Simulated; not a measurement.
What r²SCAN and PBE0 cost for WH6O

WH6O has 8 atoms, and is taken here as neutral and with spin multiplicity 1. A geometry optimisation at the PBE0/def2-mTZVP level (78 basis functions) took 34 s, on 1 thread of an Arm Neoverse V1. Every run below took under a minute.

Neighbour distances at the start: W–H 1.71 to 1.72 Å, O–H 0.97 to 0.98 Å. No bond of normal length joins WH4 and H2O, which come within 2.38 Å. Geometry optimisation, run with an electronic-structure code. Settings: def2-mTZVP (78 functions); core potential. PBE0 took 34 s on 1 thread of an Arm Neoverse V1. Result: energy −145.68089 hartree, dipole 4.04 D.

Neighbour distances at the start: W–H 1.70 to 1.71 Å, O–H 0.97 to 0.99 Å. No bond of normal length joins WH4 and H2O, which come within 2.29 Å. Geometry optimisation, run with an electronic-structure code. Settings: def2-SVP (76 functions); core potential. r²SCAN-D4 took 52 s on 1 thread of an Arm Neoverse V1. Result: energy −145.69653 hartree, dipole 4.55 D.

The PBE0/def2-mTZVP run was launched with:
    dft run input.yaml --threads 1 --pin off --max-ram 2048MiB --backend cpu --events-out ev --progress --plain --runs-dir out

Each time is the wall time of a single run on a host shared with other jobs, which makes it rough. The program was a development build of December 2026, and later builds may differ in speed. Unless noted, its times include a search for a lower state from other starts. Results belong to these settings; their convergence is not shown here.
